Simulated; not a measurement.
How long does HSE06 take for Ge3Si?

The system is a crystal of composition Ge3Si. A run at the HSE06 level (8 atoms, 6×4×4 k mesh) took 5.0 min, on 8 threads of an Intel Xeon Platinum 8375C (Ice Lake). Every run below took under ten minutes.

Cell: 8 atoms, space group P2/m, edges of 3.949, 6.519 and 6.835 Å, angles of 90°, 21.99 Å³ per atom. Single points with forces and stress, computed with an electronic-structure code. Settings: no spin polarisation.

Method  Basis                         k mesh  Gap (eV)  Pressure (GPa)  Largest force (eV/Å)  Wall time  Hardware                                         Notes
PBEsol  PAW (an earlier set), 420 eV  6×4×4   0.02      0.0             0.006                 6.9 s      3 threads, Intel Xeon at 2.3 GHz
r²SCAN  PAW (an earlier set), 500 eV  10×6×6  0.30      0.1             0.029                 20 s       4 threads, Intel Xeon 6975P-C (Granite Rapids)
HSE06   PAW (an earlier set), 420 eV  6×4×4   0.63      0.5             0.015                 5.0 min    8 threads, Intel Xeon Platinum 8375C (Ice Lake)  also bands on a path and fields on a grid

No ratio to PBEsol is drawn for r²SCAN or HSE06, since the runs differ in hardware and settings. From PBEsol to HSE06 the gap goes from 0.02 to 0.63 eV.

Starting cell: 8 atoms, space group P2/m, edges of 3.947, 6.515 and 6.837 Å, angles of 90°, 21.98 Å³ per atom. Relaxations of cell and atoms, run with an electronic-structure code. Settings: a 10×6×6 k mesh; no spin polarisation.

Method  Basis                         Relaxed volume (Å³/atom)  Gap (eV)  Wall time  Hardware                                        Notes
LDA     PAW (an earlier set), 420 eV  21.43                     none      51 s       4 threads, Intel Xeon 6975P-C (Granite Rapids)  also fields on a grid
r²SCAN  PAW (an earlier set), 500 eV  22.03                     0.31      4.0 min    4 threads, Arm Neoverse V1

No ratio is drawn from the two times, since the runs differ in hardware and settings.

The HSE06 run was launched with:
    dft run input.yaml --threads 8 --pin off --max-ram 22528MiB --backend cpu --events-out ev --progress --plain --runs-dir out

Times are wall-clock times, each measured once on a shared host, where other jobs can slow it. The times of the program are those of a development build of December 2026. Gaps are read on the k mesh, which can miss the band edges. Results belong to these settings; their convergence is not shown here.
